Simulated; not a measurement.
# LiW18S36: results and run times by method

The system is a supercell of composition LiW18S36 with a charge of +1 per cell. A run at the HSE06 level (55 atoms, 1×1×1 shifted k mesh) took 1.9 min, on 8 threads of an Intel Xeon Platinum 8259CL (Cascade Lake). Every run below took under five minutes.

Cell: 55 atoms, edges of 9.381, 9.381 and 12.165 Å, angles of 90°, 90° and 120°, 16.86 Å³ per atom. Single points with forces, run with an electronic-structure code. Settings: a 1×1×1 shifted k mesh; no spin polarisation. Each one ran with 8 threads of an Intel Xeon Platinum 8259CL (Cascade Lake).
- LDA (plane waves to 420 eV with PAW (an earlier set)): 7.6 s; gap 1.80 eV, largest force 0.446 eV/Å
- PBEsol (plane waves to 420 eV with PAW (an earlier set)): 7.0 s; gap 1.83 eV, largest force 0.263 eV/Å
- r²SCAN (plane waves to 500 eV with PAW (an earlier set)): 14 s; gap 2.01 eV, largest force 0.306 eV/Å
- HSE06 (plane waves to 420 eV with PAW (an earlier set)): 1.9 min; largest force 0.528 eV/Å

On like hardware and at like settings, HSE06 took about 15 times as long as LDA. No ratio to LDA is drawn for r²SCAN, since the runs differ in settings. At one k point in this cell, the results of HSE06 may be off.

The HSE06 run was launched with `dft run input.yaml --threads 8 --pin off --max-ram 18841MiB --backend cpu --events-out ev --progress --plain --runs-dir out`.

Times are wall-clock times, each measured once on a host shared with other jobs, which makes it rough. The program was a development build of December 2026, and later builds may differ in speed. Gaps lie between the cell's highest filled and lowest empty level on the k mesh. The 1×1×1 mesh is coarse, and a denser one would cost more. The results hold for the settings shown, and need not be converged.
